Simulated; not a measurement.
# How long does r²SCAN take for CdZn7Te8?

The system is a periodic cell of composition CdZn7Te8. A run at the r²SCAN level (64 atoms, 1×1×1 shifted k mesh) finished in 21 s, on one NVIDIA H100 GPU and 5 threads of an AMD EPYC 7R13 (Zen 3). Every run below took under a minute.

Cell: 64 atoms, edges of 12.237 Å, angles of 90°, 28.63 Å³ per atom. Single point with forces, populations and analysis of states, run with an electronic-structure code. Settings: plane waves to 500 eV with PAW; a 1×1×1 shifted k mesh; no spin polarisation; symmetry off. r²SCAN took 21 s on one NVIDIA H100 GPU and 5 threads of an AMD EPYC 7R13 (Zen 3). Result: gap 2.46 eV, largest force 0.056 eV/Å.

Starting cell: 64 atoms, space group P1, edges of 12.233 Å, angles of 90°, 28.61 Å³ per atom. Relaxation of the atoms and part of the cell, run with an electronic-structure code. Further output: populations. Settings: plane waves to 420 eV with PAW; a 1×1×1 shifted k mesh; no spin polarisation; symmetry off. PBEsol took 29 s on one NVIDIA H100 GPU and 5 threads of an AMD EPYC 7R13 (Zen 3). Result: relaxed volume 28.63 Å³/atom, gap 1.95 eV.

A busy host probably lengthened the run of PBEsol.

The r²SCAN run was launched with `dft run in.yaml --threads 5 --pin off --max-ram 61750MiB --runs-dir r --events-out ev --progress --plain --backend cuda --devices 0, --max-vram 37GiB`.

Times are wall-clock times, each measured once on a shared host, where other jobs can slow it. Other jobs may have used the GPU too. The times of the program are those of a development build of December 2026. Gaps are read on the k mesh, which can miss the band edges. The results hold for the settings shown, and need not be converged.
